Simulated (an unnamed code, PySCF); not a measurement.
# The cost of calculations on C5H3

C5H3 (SMILES [CH+]=C=C=C=C) has 8 atoms, and is taken here with a charge of +1 and with spin multiplicity 1. A run at the PBE0/def2-TZVPD level (211 basis functions) finished in 6.9 s in the unnamed code, on 2 threads of an Intel Xeon at 2.5 GHz (Skylake/Cascade Lake).

Neighbour distances: C–C 1.23 to 1.33 Å, C–H 1.08 to 1.10 Å. Single point, run with PySCF 2.14.0 (with in-house routines). Settings: def2-TZVP (173 functions); density fitting; ωB97X-D3(BJ). Result: energy −192.00083 hartree, HOMO–LUMO gap 7.48 eV.

Another geometry was used too. Neighbour distances: C–C 1.23 to 1.35 Å, C–H 1.07 to 1.09 Å. Single point, run with the unnamed code. Settings: def2-TZVPD (211 functions). PBE0 took 6.9 s on 2 threads of an Intel Xeon at 2.5 GHz (Skylake/Cascade Lake). Result: energy −191.68977 hartree.

The PBE0/def2-TZVPD run was launched with `dft run input.yaml --threads 2 --pin off --max-ram 4350MiB --events-out events.jsonl --progress --plain --runs-dir runs`.

Each time is the wall time of a single run on a shared host, where other jobs can slow it. The times of the unnamed code are those of a development build of December 2026. Unless noted, its times include a search for a lower state from other starts. The results hold for the settings shown, and need not be converged.
